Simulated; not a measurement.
# The cost of calculations on C2H3LiMg

C2H3LiMg has 7 atoms, and is taken here as neutral and with spin multiplicity 1. A run at the CCSD(T)/def2-TZVPP level (155 basis functions) finished in 2.0 min, on 1 thread of an AMD EPYC (Zen 3). Every run below took under five minutes.

Neighbour distances include: Mg–C 2.54 Å, Li–Mg 2.73 Å, C–C 1.37 Å, Li–C 2.01 Å. Single points, computed with an electronic-structure code. Hardware for each run: 1 thread of an AMD EPYC (Zen 3).

| Method | Basis | Energy (hartree) | Correlation energy (hartree) | HOMO–LUMO gap (eV) | Dipole (D) | Wall time | Notes |
| --- | --- | --- | --- | --- | --- | --- | --- |
| PBE0 | def2-TZVPD (153 functions) | −285.35688 | – | 2.82 | 3.72 | 7.2 s | also forces |
| CCSD(T) | def2-TZVPP (155 functions) | −285.13287 | −0.62788 | – | – | 2.0 min | 3 frozen orbitals |

No ratio is drawn from the two times, since the runs differ in settings.

The CCSD(T)/def2-TZVPP run was launched with `dft run input.yaml --threads 1 --pin off --max-ram 2610MiB --events-out events.jsonl --progress --plain --runs-dir runs`.

Each time is the wall time of a single run on a host shared with other jobs, which makes it rough. The times of the program are those of a development build of December 2026. Unless noted, its times include a search for a lower state from other starts. Results belong to these settings; their convergence is not shown here.
